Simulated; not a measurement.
# Timings for VZn16Si15P32: r²SCAN and HSE06

The system is a supercell of composition VZn16Si15P32 with a charge of +1 per cell. A run at the HSE06 level (64 atoms, 1×1×1 shifted k mesh) finished in 18 s, on one NVIDIA GB200 GPU and 8 threads of an Arm Neoverse V2.

Cell: 64 atoms, edges of 10.705, 10.705 and 10.445 Å, angles of 90°, 18.70 Å³ per atom. Single points with forces, populations and analysis of states, run with an electronic-structure code. Settings: a 1×1×1 shifted k mesh; no spin polarisation; symmetry off. Each run used one NVIDIA GB200 GPU and 8 threads of an Arm Neoverse V2.
- r²SCAN (plane waves to 500 eV with PAW): 3.9 s; gap 0.77 eV, largest force 0.195 eV/Å
- HSE06 (plane waves to 420 eV with PAW): 18 s; gap 1.39 eV, largest force 0.374 eV/Å

No cost ratio is given, since the runs differ in settings.

The HSE06 run was launched with `dft run in.yaml --threads 8 --pin off --max-ram 118750MiB --runs-dir r --events-out ev --progress --plain --backend cuda --devices 0, --max-vram 170GiB`.

Times are wall-clock times, each measured once on a host shared with other jobs, which makes it rough. Other jobs may have used the GPU too. The program was a development build of December 2026, and later builds may differ in speed. Gaps lie between the cell's highest filled and lowest empty level on the k mesh. The results hold for the settings shown, and need not be converged.
